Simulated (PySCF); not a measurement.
# C4H6B at 4 levels of theory: results, times and hardware

C4H6B (SMILES B1C=C[CH+]C1) has 11 atoms, and is taken here with a charge of +1 and with spin multiplicity 1. A run at the PBE0-D3(BJ)/def2-TZVP level (191 basis functions) took 6.4 s in PySCF, on 1 thread of an Arm Neoverse V1. Every run below took under a minute.

Neighbour distances: C–C 1.38 to 1.43 Å, B–C 1.53 to 1.66 Å, C–H 1.09 to 1.10 Å, B–H 1.20 Å. Single points, run with PySCF 2.14.0 (with in-house routines). Settings: def2-TZVP (191 functions); density fitting. Each run used 1 thread of an Arm Neoverse V1.

| Method | Energy (hartree) | HOMO–LUMO gap (eV) | Wall time |
| --- | --- | --- | --- |
| OPBE | −180.52962 | 3.85 | 17 s |
| PBE-D3(BJ) | −180.35857 | 3.78 | 16 s |
| LC-ωPBE | −180.46141 | 10.71 | 16 s |
| PBE0-D3(BJ) | −180.38312 | 5.82 | 6.4 s |

On like hardware and at like settings, PBE0-D3(BJ) took about 0.40 times as long as PBE-D3(BJ). A ratio under one can come from fewer iterations or a quieter host.

Each time is the wall time of a single run on a host shared with other jobs, which makes it rough. Results belong to these settings; their convergence is not shown here.
